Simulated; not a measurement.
What PBE and r²SCAN cost for CoBr4

The system is a crystal of composition CoBr4. A run at the r²SCAN level (5 atoms, 6×6×6 k mesh) took 72 s, on 1 thread of an Intel Xeon 6975P-C (Granite Rapids). Every run below took under five minutes.

Cell: 5 atoms, space group R3m, edges of 6.340 Å, angles of 77.8°, 47.96 Å³ per atom. Single points with forces, stress and populations, run with an electronic-structure code. Settings: a 6×6×6 k mesh; spin-polarised. Hardware for each run: 1 thread of an Intel Xeon 6975P-C (Granite Rapids).

Method  Basis        Gap (eV)  Pressure (GPa)  Largest force (eV/Å)  Net moment (μB)  Wall time  Notes
PBE     PAW, 420 eV  0.26      0.0             0.003                 5.00             2.2 min    also bands on a path, DOS, Bader charges and fields on a grid
r²SCAN  PAW, 500 eV  0.71      −0.7            0.219                 5.00             72 s

No cost ratio is given, since the runs differ in settings.

The r²SCAN run was launched with:
    dft run input.yaml --threads 1 --pin off --max-ram 2560MiB --backend cpu --events-out ev --progress --plain --runs-dir out

Times are wall-clock times, each measured once on a host shared with other jobs, which makes it rough. The times of the program are those of a development build of December 2026. With spin, its times can include a search for a lower state. Gaps are read on the k mesh, which can miss the band edges. Some runs may not have reached the lowest state. Results belong to these settings; their convergence is not shown here.
